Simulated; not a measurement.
# Timings for As2S: PBE, PBE0 and more

As2S has 3 atoms, and is taken here with a charge of −1 and with spin multiplicity 2. A run at the PBE0-D4/def2-TZVPD level (154 basis functions) needed 7.5 s, on 4 threads of an Arm Neoverse N1, building on an earlier run. Every run below took under a minute.

Neighbour distances: As–As 2.20 Å, As–S 2.28 to 2.29 Å. Single points, computed with an electronic-structure code. Settings: def2-TZVPD (154 functions); unrestricted; no search from other starts; started from an earlier run. Hardware for each run: 4 threads of an Arm Neoverse N1.

| Method | Energy (hartree) | Wall time |
| --- | --- | --- |
| PBE-D4 | −4869.20649 | 3.8 s |
| r²SCAN-D4 | −4869.99284 | 11 s |
| PBE0-D4 | −4869.35946 | 7.5 s |

No ratio to PBE-D4 is drawn for r²SCAN-D4 or PBE0-D4, because of a start from an earlier run. The highest filled level lies above zero in at least one run, where the extra charge is then held only by the finite basis.

The PBE0-D4 run was launched with `dft run in.yaml --threads 4 --pin off --events-out ev --progress --plain --max-ram 3916MiB`.

Times are wall-clock times, each measured once on a host shared with other jobs, which makes it rough. The times of the program are those of a development build of December 2026. Results belong to these settings; their convergence is not shown here.
